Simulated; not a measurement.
# How long does r²SCAN take for C2F4?

C2F4 (SMILES F[C]F.F[C]F) has 6 atoms, and is taken here as neutral and with spin multiplicity 1. A run at the r²SCAN-D4/def2-SVP level (84 basis functions) took 4.2 s, on 1 thread of an AMD EPYC (Zen 3). Every run below took under ten seconds.

Neighbour distances: C–F 1.29 to 1.31 Å. No bond of normal length joins CF2 and CF2, which come within 2.40 Å. Single points, computed with an electronic-structure code. Each one ran with 1 thread of an AMD EPYC (Zen 3).

| Method | Basis | Energy (hartree) | Wall time | Notes |
| --- | --- | --- | --- | --- |
| r²SCAN-D4 | def2-SVP (84 functions) | −474.80758 | 4.2 s | no search from other starts |
| HF | STO-3G (30 functions) | −466.79922 | 0.72 s |  |

No cost ratio is given, since the runs differ in settings.

The r²SCAN-D4/def2-SVP run was launched with `dft run input.yaml --threads 1 --pin off --max-ram 2610MiB --events-out events.jsonl --progress --plain --runs-dir runs`.

Each time is the wall time of a single run on a host shared with other jobs, which makes it rough. The program was a development build of December 2026, and later builds may differ in speed. Unless noted, its times include a search for a lower state from other starts. The results hold for the settings shown, and need not be converged.
